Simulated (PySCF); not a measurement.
# Timings for C3H5O2: BLYP, PBE0 and more

C3H5O2 (SMILES [CH-]1COCO1) has 10 atoms, and is taken here with a charge of −1 and with spin multiplicity 1. A run at the PBE0-D3(BJ)/ma-def2-TZVP level (205 basis functions) needed 7.3 s in PySCF, on 1 thread of an Arm Neoverse V1. Every run below took under a minute.

Neighbour distances: C–O 1.39 to 1.48 Å, C–C 1.49 Å, C–H 1.11 to 1.12 Å. Single points, computed with PySCF 2.14.0 (with in-house routines). Settings: ma-def2-TZVP (205 functions); density fitting. Each run used 1 thread of an Arm Neoverse V1.
- BLYP-D3(BJ): 19 s; energy −267.74406 hartree, HOMO–LUMO gap 1.46 eV
- r²SCAN-D3(BJ): 29 s; energy −267.66365 hartree, HOMO–LUMO gap 2.11 eV
- PBE0-D3(BJ): 7.3 s; energy −267.50996 hartree, HOMO–LUMO gap 2.90 eV

With matching settings and hardware, PBE0-D3(BJ) took about 0.38 times as long as BLYP-D3(BJ). A ratio under one can come from fewer iterations or a quieter host. No ratio to BLYP-D3(BJ) is drawn for r²SCAN-D3(BJ), since the runs differ in settings. The highest filled level lies above zero in at least one run, where the extra charge is then held only by the finite basis.

Times are wall-clock times, each measured once on a host shared with other jobs, which makes it rough. Results belong to these settings; their convergence is not shown here.
